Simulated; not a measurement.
# How long does PBE0 take for CH3F3SeTi?

CH3F3SeTi has 9 atoms, and is taken here with a charge of −1 and with spin multiplicity 2. A run at the PBE0/def2-SVPD level (188 basis functions) took 20 s, on 2 threads of an Arm Neoverse V2.

Neighbour distances: Ti–Se 2.39 Å, C–Se 1.97 Å, Ti–F 1.74 to 1.75 Å, C–H 1.09 Å. Single point, run with an electronic-structure code. Settings: STO-3G (59 functions); unrestricted. ωB97X took 7.5 s on 4 threads of an Arm Neoverse V1. Result: energy −3550.46599 hartree.

Another geometry was used too. Neighbour distances: Ti–Se 2.39 Å, C–Se 1.97 Å, Ti–F 1.73 to 1.74 Å, C–H 1.10 Å. Single point, run with an electronic-structure code. Settings: def2-SVPD (188 functions); unrestricted; no search from other starts. PBE0 took 20 s on 2 threads of an Arm Neoverse V2. Result: energy −3589.31379 hartree.

The PBE0/def2-SVPD run was launched with `dft run input.yaml --threads 2 --pin off --max-ram 6090MiB --events-out events.jsonl --progress --plain --runs-dir runs`.

Each time is the wall time of a single run on a shared host, where other jobs can slow it. The program was a development build of December 2026, and later builds may differ in speed. Unless noted, its times include a search for a lower state from other starts. The results hold for the settings shown, and need not be converged.
